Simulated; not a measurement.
# What HF and r²SCAN cost for C3HB

C3HB (SMILES [C]=C1B=C1) has 5 atoms, and is taken here as neutral and with spin multiplicity 3, which need not be its ground state. A run at the r²SCAN-D4/def2-SVP level (61 basis functions) needed 3.3 s, on 2 threads of an Intel Xeon at 2.5 GHz (Skylake/Cascade Lake). Every run below took under ten seconds.

Neighbour distances: C–C 1.29 to 1.44 Å, B–C 1.42 to 1.59 Å, C–H 1.07 Å. Single points, run with an electronic-structure code. Settings: unrestricted. Each run used 2 threads of an Intel Xeon at 2.5 GHz (Skylake/Cascade Lake).

| Method | Basis | Energy (hartree) | Wall time | Notes |
| --- | --- | --- | --- | --- |
| r²SCAN-D4 | def2-SVP (61 functions) | −139.29275 | 3.3 s | no search from other starts |
| HF | STO-3G (21 functions) | −136.85189 | 1.6 s |  |

No cost ratio is given, since the runs differ in settings.

The r²SCAN-D4/def2-SVP run was launched with `dft run input.yaml --threads 2 --pin off --max-ram 4350MiB --events-out events.jsonl --progress --plain --runs-dir runs`.

Each time is the wall time of a single run on a host shared with other jobs, which makes it rough. The times of the program are those of a development build of December 2026. Unless noted, its times include a search for a lower state from other starts. Results belong to these settings; their convergence is not shown here.
